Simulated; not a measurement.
# Timings for Ba2HfS4: PBE, HSE06 and more

The system is a crystal of composition Ba2HfS4. A run at the HSE06 level (7 atoms, 4×4×4 k mesh) needed 7.0 min, on 4 threads of an Intel Xeon Platinum 8259CL (Cascade Lake). Every run below took under ten minutes.

Cell: 7 atoms, space group I4/mmm, edges of 8.640 Å, angles of 146.7°, 146.7° and 47.8°, 27.62 Å³ per atom. Single points with forces, stress and bands on a path, computed with an electronic-structure code. Settings: no spin polarisation. Each one ran with 4 threads of an Intel Xeon Platinum 8259CL (Cascade Lake).
- PBE (plane waves to 420 eV with PAW; 8×8×8 mesh; also fields on a grid): 21 s; gap 0.86 eV, pressure 0.5 GPa, largest force 0.095 eV/Å
- r²SCAN (plane waves to 500 eV with PAW; 8×8×8 mesh): 27 s; gap 1.18 eV, pressure 0.0 GPa, largest force 0.003 eV/Å
- HSE06 (plane waves to 420 eV with PAW; 4×4×4 mesh): 7.0 min; gap 1.65 eV, pressure −0.2 GPa, largest force 0.026 eV/Å
- PBE0 (plane waves to 420 eV with PAW; 4×4×4 mesh): 6.6 min; gap 2.34 eV, pressure −0.2 GPa, largest force 0.027 eV/Å

No ratio to PBE is drawn for r²SCAN, HSE06 or PBE0, since the runs differ in settings.

Starting cell: 7 atoms, space group I4/mmm, edges of 8.641 Å, angles of 146.6°, 146.6° and 48°, 27.81 Å³ per atom. Relaxation of cell and atoms, computed with an electronic-structure code. Settings: plane waves to 500 eV with PAW; a 6×6×6 k mesh; no spin polarisation. r²SCAN took 72 s on 4 threads of an Intel Xeon Platinum 8259CL (Cascade Lake). Result: relaxed volume 27.62 Å³/atom, gap 1.18 eV.

The HSE06 run was launched with `dft run input.yaml --threads 4 --pin off --max-ram 5529MiB --backend cpu --events-out ev --progress --plain --runs-dir out`.

Each time is the wall time of a single run on a host shared with other jobs, which makes it rough. The program was a development build of December 2026, and later builds may differ in speed. Gaps are read on the k mesh, which can miss the band edges. Results belong to these settings; their convergence is not shown here.
